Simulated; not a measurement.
The cost of calculations on Cd15ZnO16

The system is a periodic cell of composition Cd15ZnO16. A run at the HSE06 level (192 atoms, 1×1×1 k mesh) needed 6.2 min, on one NVIDIA GB200 GPU and 8 threads of an Arm Neoverse V2. Every run below took under ten minutes.

Cell: 192 atoms, space group P1, edges of 14.340, 18.686 and 11.304 Å, angles of 90°, 15.78 Å³ per atom. Single point with forces, populations and analysis of states, run with an electronic-structure code. Settings: plane waves to 420 eV with PAW; a 1×1×1 k mesh; no spin polarisation. HSE06 took 6.2 min on one NVIDIA GB200 GPU and 8 threads of an Arm Neoverse V2. Result: gap 1.16 eV, largest force 0.168 eV/Å.

Starting cell: 192 atoms, space group P1, edges of 14.398, 18.703 and 11.267 Å, angles of 90°, 15.80 Å³ per atom. Relaxation of the atoms and part of the cell, computed with an electronic-structure code. Further output: populations. Settings: plane waves to 420 eV with PAW; a 1×1×1 shifted k mesh; no spin polarisation. PBEsol took 11 s on one NVIDIA GB200 GPU and 8 threads of an Arm Neoverse V2. Result: relaxed volume 15.78 Å³/atom, gap 1.68 eV.

The HSE06 run was launched with:
    dft run in.yaml --threads 8 --pin off --max-ram 118750MiB --runs-dir r --events-out ev --progress --plain --backend cuda --devices 0, --max-vram 170GiB

Each time is the wall time of a single run on a shared host, where other jobs can slow it. Other jobs may have used the GPU too. The program was a development build of December 2026, and later builds may differ in speed. Gaps are read on the k mesh, which can miss the band edges. Results belong to these settings; their convergence is not shown here.
